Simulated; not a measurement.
Mo2Cl6: results and run times by method

Mo2Cl6 has 8 atoms, and is taken here as neutral and with spin multiplicity 1. A run at the RPA@PBE/def2-TZVP level (302 basis functions) needed 15 s, on 4 threads of an Arm Neoverse V2, building on an earlier run. Every run below took under a minute.

Neighbour distances: Mo–Mo 2.23 Å, Mo–Cl 2.25 Å. Single points, run with an electronic-structure code. Settings: def2-TZVP (302 functions); no search from other starts; core potential; started from an earlier run. Hardware for each run: 4 threads of an Arm Neoverse V2.

Method        Energy (hartree)  Correlation energy (hartree)  HOMO–LUMO gap (eV)  Wall time  Notes
LDA           −2888.98842       –                             2.02                3.1 s
PBE-D4        −2897.05964       –                             2.06                6.0 s
r²SCAN-D4     −2897.99260       –                             2.32                17 s       also forces
CAM-B3LYP-D4  −2898.03590       –                             6.25                17 s
HSE06-D4      −2897.09997       –                             3.20                15 s
PBE0-D4       −2897.14601       –                             3.96                16 s
MP2           −2894.60222       −2.26283                      –                   43 s       30 frozen orbitals
RPA@PBE       −2895.33321       −3.12912                      –                   15 s       30 frozen orbitals

No ratio to PBE-D4 is drawn for the higher levels, because of different settings or a start from an earlier run.

The RPA@PBE run was launched with:
    dft run in.yaml --threads 4 --pin off --events-out ev --progress --plain --max-ram 4787MiB

Each time is the wall time of a single run on a host shared with other jobs, which makes it rough. The program was a development build of December 2026, and later builds may differ in speed. Results belong to these settings; their convergence is not shown here.
